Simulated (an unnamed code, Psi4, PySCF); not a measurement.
# C2H3F: results and run times by method

C2H3F has 6 atoms, and is taken here as neutral and with spin multiplicity 1. A run at the CCSDT(Q)/cc-pVTZ level (132 basis functions) finished in 52 s in the unnamed code, on one NVIDIA H100 GPU and 2 threads of an AMD EPYC 7R13 (Zen 3).

Neighbour distances: C–F 1.35 Å, C–C 1.33 Å, C–H 1.08 Å. Single points, run with the unnamed code.

| Method | Basis | Energy (hartree) | Correlation energy (hartree) | HOMO–LUMO gap (eV) | Dipole (D) | Wall time | Hardware | Notes |
| --- | --- | --- | --- | --- | --- | --- | --- | --- |
| PBE | cc-pVTZ (132 functions) | −177.69125 | – | 5.64 | – | 1.1 s | 1 × NVIDIA H100 + 2 threads, AMD EPYC 7R13 (Zen 3) |  |
| revPBE | cc-pVTZ (132 functions) | −177.83711 | – | – | – | 1.0 s | 1 × NVIDIA H100 + 2 threads, AMD EPYC 7R13 (Zen 3) |  |
| B97M-V | cc-pVTZ (132 functions) | −177.85483 | – | – | – | 1.2 s | 1 × NVIDIA H100 + 2 threads, AMD EPYC 7R13 (Zen 3) |  |
| r²SCAN | cc-pVTZ (132 functions) | −177.80131 | – | – | 1.31 | 1.2 s | 1 × NVIDIA H100 + 2 threads, AMD EPYC 7R13 (Zen 3) | also forces |
| HF | cc-pVTZ (132 functions) | −176.95280 | – | – | – | 2.6 s | 1 thread, AMD EPYC 7R13 (Zen 3) | unrestricted |
| B3LYP | cc-pVTZ (132 functions) | −177.89807 | – | – | – | 1.2 s | 1 × NVIDIA H100 + 2 threads, AMD EPYC 7R13 (Zen 3) |  |
| CAM-B3LYP | cc-pVTZ (132 functions) | −177.82507 | – | – | – | 1.1 s | 1 × NVIDIA H100 + 2 threads, AMD EPYC 7R13 (Zen 3) |  |
| HSE06 | cc-pVTZ (132 functions) | −177.68890 | – | – | – | 1.4 s | 1 × NVIDIA H100 + 2 threads, AMD EPYC 7R13 (Zen 3) |  |
| B2PLYP | cc-pVTZ (132 functions) | −177.76714 | – | – | – | 1.4 s | 1 × NVIDIA H100 + 2 threads, AMD EPYC 7R13 (Zen 3) | 3 frozen orbitals |
| RPA@PBE | cc-pVTZ (132 functions) | −177.83679 | −0.91714 | – | – | 1.9 s | 1 × NVIDIA H100 + 2 threads, AMD EPYC 7R13 (Zen 3) | 3 frozen orbitals |
| SC-NEVPT2(8,8) | STO-3G (18 functions) | −174.68958 | – | – | – | 3.7 s | 1 thread, AMD EPYC 7R13 (Zen 3) | frozen core |
| CCSD(T) | cc-pVTZ (132 functions) | −177.57076 | −0.61796 | – | – | 2.0 s | 1 × NVIDIA H100 + 5 threads, AMD EPYC 7R13 (Zen 3) | 3 frozen orbitals |
| CCSD(T) | cc-pVQZ (255 functions) | −177.62566 | −0.65925 | – | – | 4.1 s | 1 × NVIDIA H100 + 5 threads, AMD EPYC 7R13 (Zen 3) | 3 frozen orbitals |
| BCCD(T) | cc-pVTZ (132 functions) | −177.57096 | −0.61815 | – | – | 1.6 s | 1 × NVIDIA H100 + 2 threads, AMD EPYC 7R13 (Zen 3) | 3 frozen orbitals |
| CCSDT(Q) | cc-pVTZ (132 functions) | −177.57224 | −0.61943 | – | – | 52 s | 1 × NVIDIA H100 + 2 threads, AMD EPYC 7R13 (Zen 3) | 3 frozen orbitals |
| CCSDTQ | 6-31G (33 functions) | −177.15579 | −0.32940 | – | – | 33 s | 1 × NVIDIA H100 + 2 threads, AMD EPYC 7R13 (Zen 3) | 3 frozen orbitals |
| full CI | STO-3G (18 functions) | −174.70955 | – | – | – | 11 s | 1 × NVIDIA H100 + 2 threads, AMD EPYC 7R13 (Zen 3) | 3 frozen orbitals |

No ratio to PBE/cc-pVTZ is drawn for the higher levels, because of different hardware or settings or a GPU on a shared host. CCSDT(Q)/cc-pVTZ lies 1.48 millihartree below CCSD(T)/cc-pVTZ.

Neighbour distances at the start: C–F 1.34 Å, C–C 1.32 Å, C–H 1.08 Å. Geometry optimisations, run with the unnamed code.

| Method | Basis | Energy (hartree) | Correlation energy (hartree) | Dipole (D) | Wall time | Hardware | Notes |
| --- | --- | --- | --- | --- | --- | --- | --- |
| PBE-D4 | def2-TZVPP (135 functions) | −177.70271 | – | 1.28 | 15 s | 2 threads, Arm Neoverse N1 |  |
| r²SCAN-D4 | def2-TZVPP (135 functions) | −177.80971 | – | 1.31 | 24 s | 2 threads, Arm Neoverse N1 |  |
| B3LYP-D4 | def2-TZVPP (135 functions) | −177.91053 | – | 1.41 | 19 s | 2 threads, Arm Neoverse N1 |  |
| B2PLYP | def2-TZVPP (135 functions) | −177.77550 | – | – | 65 s | 2 threads, Arm Neoverse N1 | 3 frozen orbitals |
| MP2 | def2-TZVPP (135 functions) | −177.53499 | −0.57270 | – | 29 s | 2 threads, Arm Neoverse N1 | 3 frozen orbitals |
| CCSD(T) | cc-pV(T+d)Z | −177.57086 | −0.61757 | – | 4.3 min | 4 threads, Intel Xeon Platinum 8259CL (Cascade Lake) | 3 frozen orbitals |

No ratio to PBE-D4/def2-TZVPP is drawn for the higher levels, because of different hardware or settings or possibly different numbers of steps.

Neighbour distances: C–F 1.34 Å, C–C 1.32 Å, C–H 1.08 Å. Single points, computed with Psi4 1.11. Settings: def2-TZVP (111 functions).

| Method | Energy (hartree) | Correlation energy (hartree) | HOMO–LUMO gap (eV) | Dipole (D) | Notes |
| --- | --- | --- | --- | --- | --- |
| PBE | −177.69889 | – | 5.71 | 1.21 |  |
| TPSS | −177.92222 | – | 5.94 | 1.25 |  |
| HF | −176.96153 | – | 14.60 | 1.58 | also forces |
| ωB97M-V | −177.83445 | – | 12.48 | 1.34 |  |
| B2PLYP | −177.77182 | – | – | – | 3 frozen orbitals; density fitting for correlation |
| MP2 | −177.52575 | −0.56422 | – | – | 3 frozen orbitals |
| MP3 | −177.54232 | −0.58079 | – | – | 3 frozen orbitals |
| CCSD(T) | −177.56847 | −0.60694 | – | – | 3 frozen orbitals |

MP2 gives 93 % of the correlation energy of CCSD(T).

Another geometry was used too. Neighbour distances: C–F 1.33 Å, C–C 1.33 Å, C–H 1.09 Å. Single points, run with PySCF 2.14.0 (with in-house routines). Settings: def2-TZVP (111 functions); density fitting. Hardware for each run: 1 thread of an AMD EPYC 7B13 (Zen 3).

| Method | Energy (hartree) | HOMO–LUMO gap (eV) | Dipole (D) |
| --- | --- | --- | --- |
| PBE-D3(BJ) | −177.70147 | 5.64 | 1.15 |
| r²SCAN-D3(BJ) | −177.80818 | 6.13 | 1.22 |
| HF | −176.96057 | 14.50 | 1.52 |
| B3LYP-D3(BJ) | −177.90943 | 7.43 | 1.30 |

No ratio to PBE-D3(BJ) is drawn for r²SCAN-D3(BJ) or B3LYP-D3(BJ), because of different settings or a very short run.

The CCSDT(Q)/cc-pVTZ run was launched with `dft run in.yaml --threads 2 --pin off --events-out ev --progress --plain --max-ram 34560MiB --backend cuda --devices 0, --max-vram 37GiB`.

Times are wall-clock times, each measured once on a shared host, where other jobs can slow it. Other jobs may have used the GPU too. The unnamed code was a development build of December 2026, and later builds may differ in speed. Unless noted, its times include a search for a lower state from other starts. The results hold for the settings shown, and need not be converged.
